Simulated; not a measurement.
# C6H5FOS at 2 levels of theory: results, times and hardware

C6H5FOS (SMILES Cc1cc(=S)cc(F)o1) has 14 atoms, and is taken here as neutral and with spin multiplicity 1. A run at the r²SCAN-D4/def2-SVP level (155 basis functions) took 2.6 s, on 4 threads of an Arm Neoverse V1.

Neighbour distances include: C–S 1.65 Å, C–F 1.33 Å, C–O 1.34 to 1.37 Å, C–C 1.34 to 1.49 Å. Single points, run with an electronic-structure code. Each one ran with 4 threads of an Arm Neoverse V1.
- r²SCAN-D4 (def2-SVP, 155 functions; no search from other starts): 2.6 s; energy −804.21906 hartree
- HF (STO-3G, 54 functions): 0.26 s; energy −792.33988 hartree

No ratio is drawn from the two times, since the runs differ in settings.

The r²SCAN-D4/def2-SVP run was launched with `dft run input.yaml --threads 4 --pin off --max-ram 7830MiB --events-out events.jsonl --progress --plain --runs-dir runs`.

Each time is the wall time of a single run on a host shared with other jobs, which makes it rough. The times of the program are those of a development build of December 2026. Unless noted, its times include a search for a lower state from other starts. Results belong to these settings; their convergence is not shown here.
